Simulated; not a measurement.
# C3H6BCl2N at 3 levels of theory: results, times and hardware

C3H6BCl2N (SMILES CC(=N)CB(Cl)Cl) has 13 atoms, and is taken here as neutral and with spin multiplicity 1. A run at the CCSD(T)/def2-SVP level (136 basis functions) finished in 31 s, on 2 threads of an Intel Xeon at 2.7 GHz.

Neighbour distances include: B–Cl 1.76 Å, C–N 1.27 Å, C–C 1.51 to 1.54 Å, B–C 1.57 Å. Single points, run with an electronic-structure code. Hardware for each run: 2 threads of an Intel Xeon at 2.7 GHz.

| Method | Basis | Energy (hartree) | Correlation energy (hartree) | Wall time | Notes |
| --- | --- | --- | --- | --- | --- |
| MP2 | def2-TZVPP (323 functions) | −1116.58902 | −1.17957 | 17 s | 15 frozen orbitals |
| CCSD(T) | def2-SVP (136 functions) | −1115.90485 | −1.02450 | 31 s | 15 frozen orbitals |

No cost ratio is given, since the runs differ in settings.

Another geometry was used too. Neighbour distances include: B–Cl 1.72 Å, C–N 1.25 Å, C–C 1.49 to 1.53 Å, B–C 1.59 Å. Single point, run with an electronic-structure code. Settings: def2-SVP (136 functions); no search from other starts. r²SCAN-D4 took 2.4 s on 2 threads of an Intel Xeon at 2.7 GHz. Result: energy −1117.40615 hartree.

The CCSD(T)/def2-SVP run was launched with `dft run input.yaml --threads 2 --pin off --max-ram 5220MiB --events-out events.jsonl --progress --plain --runs-dir runs`.

Each time is the wall time of a single run on a shared host, where other jobs can slow it. The program was a development build of December 2026, and later builds may differ in speed. Unless noted, its times include a search for a lower state from other starts. Results belong to these settings; their convergence is not shown here.
